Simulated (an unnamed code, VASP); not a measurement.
# Al2BiSb at 7 levels of theory: results, times and hardware

The system is a crystal of composition Al2BiSb. A run at the G₀W₀@PBE level (4 atoms, 4×4×2 k mesh) finished in 62 s in the unnamed code, on one NVIDIA H100 GPU and 2 threads of an AMD EPYC 7R13 (Zen 3).

Cell: 4 atoms, space group P-4m2, edges of 4.435, 4.435 and 6.261 Å, angles of 90°, 30.79 Å³ per atom. Single points, run with the unnamed code. Settings: no spin polarisation.

| Method | Basis | k mesh | Gap (eV) | Pressure (GPa) | Largest force (eV/Å) | Wall time | Hardware | Notes |
| --- | --- | --- | --- | --- | --- | --- | --- | --- |
| PBE | PAW, 420 eV | 4×4×4 | 0.51 | 1.3 | 0.022 | 2.1 s | 4 threads, Intel Xeon Platinum 8259CL (Cascade Lake) | also forces and stress |
| r²SCAN | PAW, 500 eV | 6×6×4 | 0.99 | 0.0 | 0.000 | 13 s | 2 threads, Arm Neoverse V1 | also forces and stress |
| HSE06 | PAW, 420 eV | 4×4×2 | 1.19 | −0.2 | 0.016 | 63 s | 4 threads, Arm Neoverse N1 | also forces, stress and bands on a path |
| HSE06 | PAW, 420 eV | 4×4×4 | 1.18 | −0.2 | 0.017 | 87 s | 2 threads, Intel Xeon Platinum 8559C (Emerald Rapids) | also forces, stress, bands on a path and fields on a grid |
| PBE0 | PAW, 420 eV | 4×4×4 | 1.75 | −0.3 | 0.018 | 66 s | 2 threads, Intel Xeon Platinum 8559C (Emerald Rapids) | also forces, stress and bands on a path |
| G₀W₀@HSE06 | PAW, 420 eV | 4×4×2 | 1.38 | – | – | 54 s | 1 × NVIDIA H100 + 2 threads, AMD EPYC 7R13 (Zen 3) | 675 empty bands; screening to 180 eV; contour deformation |
| G₀W₀@PBE | PAW, 420 eV | 4×4×2 | 1.01 | – | – | 62 s | 1 × NVIDIA H100 + 2 threads, AMD EPYC 7R13 (Zen 3) | 1310 empty bands; screening to 260 eV; contour deformation |
| G₀W₀@PBE0 | PAW, 420 eV | 4×4×2 | 1.56 | – | – | 55 s | 1 × NVIDIA H100 + 2 threads, AMD EPYC 7R13 (Zen 3) | 675 empty bands; screening to 180 eV; contour deformation |

No ratio to PBE is drawn for the higher levels, since the runs differ in hardware and settings. From PBE to HSE06 (4×4×4 mesh) the gap goes from 0.51 to 1.18 eV. The 1.38 eV of G₀W₀@HSE06 is a quasiparticle gap; its starting point has 1.19 eV. A busy host probably lengthened the run of G₀W₀@HSE06.

The cell is the same as above. Single points, run with VASP 6.6.1. Settings: a 4×4×2 k mesh; no spin polarisation.

| Method | Basis | Gap (eV) | Pressure (GPa) | Largest force (eV/Å) | Hardware | Notes |
| --- | --- | --- | --- | --- | --- | --- |
| PBE | PAW (Al, Bi_d, Sb), 520 eV | 0.50 | 1.3 | 0.003 | 1 MPI rank, Intel Xeon Platinum 8259CL (Cascade Lake) | also forces, stress and fields on a grid |
| r²SCAN | PAW (Al, Bi_d, Sb), 520 eV | 0.99 | 0.0 | 0.034 | 1 MPI rank, Intel Xeon Platinum 8259CL (Cascade Lake) | also forces, stress and fields on a grid |
| HSE06 | PAW (Al, Bi_d, Sb), 520 eV | 1.16 | −0.5 | 0.020 | 1 MPI rank, Intel Xeon Platinum 8259CL (Cascade Lake) | also forces, stress and fields on a grid |
| G₀W₀@PBE | PAW (Al_GW, Bi_d_GW, Sb_d_GW), 500 eV | 1.10 | – | – | 1 MPI rank, AMD EPYC (Zen 5) | 386 bands; screening to 120 eV; PRECFOCK = Fast |

From PBE to HSE06 the gap goes from 0.50 to 1.16 eV. The 1.10 eV of G₀W₀@PBE is a quasiparticle gap; its starting point has 0.50 eV.

Starting cell: 4 atoms, space group P-4m2, edges of 4.476, 4.476 and 6.312 Å, angles of 90°, 31.61 Å³ per atom. Relaxation of cell and atoms, computed with VASP 6.6.1. Settings: plane waves to 600 eV with PAW (Al, Bi_d, Sb); a 6×6×4 k mesh; no spin polarisation. r²SCAN result: relaxed volume 30.80 Å³/atom, gap 0.98 eV.

Each step of the r²SCAN (VASP, relaxation) run was launched with `mpirun -np 1 vasp_std > vasp.out`.

Times are wall-clock times, each measured once on a host shared with other jobs, which makes it rough. Other jobs may have used the GPU too. The unnamed code was a development build of December 2026, and later builds may differ in speed. Gaps are read on the k mesh, which can miss the band edges. The results hold for the settings shown, and need not be converged.
